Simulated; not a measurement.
The cost of calculations on Mg3Bi2

The system is a crystal of composition Mg3Bi2. A relaxation of cell and atoms at the r²SCAN level (5 atoms, 9×9×6 k mesh) finished in 79 s, on 1 thread of an Intel Xeon Platinum 8488C (Sapphire Rapids). Every run below took under five minutes.

Starting cell: 5 atoms, space group P-3m1, edges of 4.676, 4.676 and 7.407 Å, angles of 90°, 90° and 120°, 28.05 Å³ per atom. Relaxations of cell and atoms, run with an electronic-structure code. Settings: a 9×9×6 k mesh; no spin polarisation.

Method  Basis        Relaxed volume (Å³/atom)  Gap (eV)  Wall time  Hardware
PBE     PAW, 420 eV  28.66                     0.08      70 s       1 thread, Arm Neoverse V1
r²SCAN  PAW, 500 eV  27.92                     0.28      79 s       1 thread, Intel Xeon Platinum 8488C (Sapphire Rapids)

No cost ratio is given, since the runs differ in hardware and settings.

The r²SCAN run was launched with:
    dft run input.yaml --threads 1 --pin off --max-ram 2560MiB --backend cpu --events-out ev --progress --plain --runs-dir out

Each time is the wall time of a single run on a shared host, where other jobs can slow it. The program was a development build of December 2026, and later builds may differ in speed. Gaps are read on the k mesh, which can miss the band edges. The results hold for the settings shown, and need not be converged.
